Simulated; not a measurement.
# B32P32F: results and run times by method

The system is a supercell of composition B32P32F. A run at the HSE06 level (65 atoms, 1×1×1 shifted k mesh) needed 88 s, on one NVIDIA H100 GPU and 2 threads of an AMD EPYC 7R13 (Zen 3). Every run below took under five minutes.

Cell: 65 atoms, edges of 9.040 Å, angles of 90°, 11.37 Å³ per atom. Single point with forces, populations, fields on a grid and analysis of states, computed with an electronic-structure code. Settings: plane waves to 420 eV with PAW; a 1×1×1 shifted k mesh; spin-polarised; symmetry off. HSE06 took 88 s on one NVIDIA H100 GPU and 2 threads of an AMD EPYC 7R13 (Zen 3). Result: gap 0.38 eV, largest force 0.096 eV/Å, net moment 1.00 μB.

At one k point in this cell, the results of HSE06 may be off.

Starting cell: 65 atoms, edges of 9.040 Å, angles of 90°, 11.37 Å³ per atom. Its atoms' positions may differ from those above. Relaxation of the atoms, run with an electronic-structure code. Further output: populations. Settings: plane waves to 420 eV with PAW; a 1×1×1 shifted k mesh; spin-polarised; symmetry off. PBEsol took 56 s on 8 threads of an Intel Xeon Platinum 8488C (Sapphire Rapids). Result: gap 0.44 eV, net moment 1.00 μB.

The HSE06 run was launched with `dft run in.yaml --threads 2 --pin off --max-ram 30400MiB --runs-dir r --events-out ev --progress --plain --backend cuda --devices 0, --max-vram 18GiB`.

Times are wall-clock times, each measured once on a shared host, where other jobs can slow it. Other jobs may have used the GPU too. The program was a development build of December 2026, and later builds may differ in speed. With spin, its times can include a search for a lower state. Gaps lie between the cell's highest filled and lowest empty level on the k mesh. The results hold for the settings shown, and need not be converged.
